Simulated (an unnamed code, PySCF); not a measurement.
# Timings for CH10B2SSi: B3LYP

CH10B2SSi (SMILES B[BH2-][S+](C)[SiH3]) has 15 atoms, and is taken here as neutral and with spin multiplicity 1. A run at the B3LYP/def2-QZVP level (611 basis functions) needed 21 s in the unnamed code, on 4 threads of an Arm Neoverse V2.

Neighbour distances include: Si–S 2.19 Å, C–S 1.82 Å, B–S 2.07 Å, B–B 1.66 Å. NMR calculation with field gradients, computed with PySCF 2.14.0 (with in-house routines). Settings: pcSseg-1 (149 functions); density fitting; PBE0. Result: mean C shielding 163.2 ppm, mean H shielding 27.08 ppm, HOMO–LUMO gap 6.51 eV.

Another geometry was used too. Neighbour distances include: Si–S 2.18 Å, C–S 1.83 Å, B–S 2.07 Å, B–B 1.66 Å. Single point with forces, computed with the unnamed code. Settings: def2-QZVP (611 functions). B3LYP took 21 s on 4 threads of an Arm Neoverse V2. Result: energy −781.60918 hartree, HOMO–LUMO gap 6.02 eV, dipole 4.47 D.

The B3LYP/def2-QZVP run was launched with `dft run input.yaml --threads 4 --pin off --max-ram 10800MiB --backend cpu --events-out ev --progress --plain --runs-dir out`.

Each time is the wall time of a single run on a host shared with other jobs, which makes it rough. The times of the unnamed code are those of a development build of December 2026. Unless noted, its times include a search for a lower state from other starts. Results belong to these settings; their convergence is not shown here.
